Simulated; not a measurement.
# The cost of calculations on C6H2O2S

C6H2O2S (SMILES C#CC(=S)C#CC(=O)O) has 11 atoms, and is taken here as neutral and with spin multiplicity 1. A run at the r²SCAN-D4/def2-SVP level (140 basis functions) needed 1.4 s, on 4 threads of an Arm Neoverse V2. Every run below took under ten seconds.

Neighbour distances include: C–S 1.65 Å, C–O 1.20 to 1.34 Å, C–C 1.20 to 1.44 Å, O–H 0.97 Å. Single points, computed with an electronic-structure code. Each run used 4 threads of an Arm Neoverse V2.

| Method | Basis | Energy (hartree) | Wall time | Notes |
| --- | --- | --- | --- | --- |
| r²SCAN-D4 | def2-SVP (140 functions) | −777.68912 | 1.4 s | no search from other starts |
| HF | STO-3G (51 functions) | −766.21052 | 0.26 s |  |

No cost ratio is given, since the runs differ in settings.

The r²SCAN-D4/def2-SVP run was launched with `dft run input.yaml --threads 4 --pin off --max-ram 7830MiB --events-out events.jsonl --progress --plain --runs-dir runs`.

Each time is the wall time of a single run on a host shared with other jobs, which makes it rough. The program was a development build of December 2026, and later builds may differ in speed. Unless noted, its times include a search for a lower state from other starts. Results belong to these settings; their convergence is not shown here.
